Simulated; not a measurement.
# How long does r²SCAN take for CaB2H8?

The system is a periodic cell of composition CaB2H8. A run at the r²SCAN level (22 atoms, 4×4×7 k mesh) took 52 s, on 1 thread of an Arm Neoverse V2.

Cell: 22 atoms, space group P-4, edges of 6.993, 6.993 and 4.350 Å, angles of 90°, 9.67 Å³ per atom. Single points with forces, stress, populations and field gradients, computed with an electronic-structure code. Settings: a 4×4×7 k mesh; no spin polarisation. Hardware for each run: 1 thread of an Arm Neoverse V2.
- PBE (plane waves to 420 eV with PAW; also fields on a grid): 25 s; gap 5.13 eV, pressure −0.1 GPa, largest force 0.084 eV/Å
- r²SCAN (plane waves to 500 eV with PAW): 52 s; gap 5.63 eV, pressure −1.3 GPa, largest force 0.148 eV/Å

No ratio is drawn from the two times, since the runs differ in settings.

The r²SCAN run was launched with `dft run input.yaml --threads 1 --pin off --max-ram 2560MiB --backend cpu --events-out ev --progress --plain --runs-dir out`.

Each time is the wall time of a single run on a host shared with other jobs, which makes it rough. The program was a development build of December 2026, and later builds may differ in speed. Gaps are read on the k mesh, which can miss the band edges. Results belong to these settings; their convergence is not shown here.
